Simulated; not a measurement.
# How long does CCSD(T) take for B8H14?

B8H14 has 22 atoms, and is taken here as neutral and with spin multiplicity 1. A run at the CCSD(T)/def2-SVP level (182 basis functions) finished in 66 s, on 4 threads of an Arm Neoverse V2, building on an earlier run. Every run below took under five minutes.

Neighbour distances: B–B 1.74 to 1.90 Å, B–H 1.20 to 1.40 Å. Single points, run with an electronic-structure code. Settings: no search from other starts. Each run used 4 threads of an Arm Neoverse V2.

| Method | Basis | Energy (hartree) | Correlation energy (hartree) | HOMO–LUMO gap (eV) | Dipole (D) | Wall time | Notes |
| --- | --- | --- | --- | --- | --- | --- | --- |
| BLYP-D4 | def2-TZVP (332 functions) | −207.14281 | – | 4.88 | – | 6.0 s | started from an earlier run |
| PBE-D4 | def2-TZVP (332 functions) | −206.95010 | – | 4.83 | 2.87 | 7.0 s | started from an earlier run; also forces |
| r²SCAN-D4 | def2-TZVP (332 functions) | −207.15355 | – | 5.23 | – | 11 s | started from an earlier run |
| HF | STO-3G (54 functions) | −202.95762 | – | 14.43 | – | 0.25 s |  |
| BHLYP-D4 | def2-TZVP (332 functions) | −207.15550 | – | 8.62 | – | 7.5 s | started from an earlier run |
| CAM-B3LYP-D4 | def2-TZVP (332 functions) | −207.11494 | – | 8.99 | – | 9.0 s | started from an earlier run |
| PBE0-D4 | def2-TZVP (332 functions) | −207.01553 | – | 6.70 | – | 9.5 s | started from an earlier run |
| MP2 | def2-TZVP (332 functions) | −206.54366 | −0.98238 | – | – | 8.5 s | 8 frozen orbitals; started from an earlier run |
| RPA@PBE | def2-TZVP (332 functions) | −207.20466 | −1.71045 | – | – | 15 s | 8 frozen orbitals; started from an earlier run |
| CCSD(T) | def2-SVP (182 functions) | −206.33651 | −0.97998 | – | – | 66 s | 8 frozen orbitals; started from an earlier run |

No ratio to PBE-D4/def2-TZVP is drawn for the higher levels, since the runs differ in settings.

The CCSD(T)/def2-SVP run was launched with `dft run in.yaml --threads 4 --pin off --events-out ev --progress --plain --max-ram 4787MiB`.

Times are wall-clock times, each measured once on a host shared with other jobs, which makes it rough. The program was a development build of December 2026, and later builds may differ in speed. The results hold for the settings shown, and need not be converged.
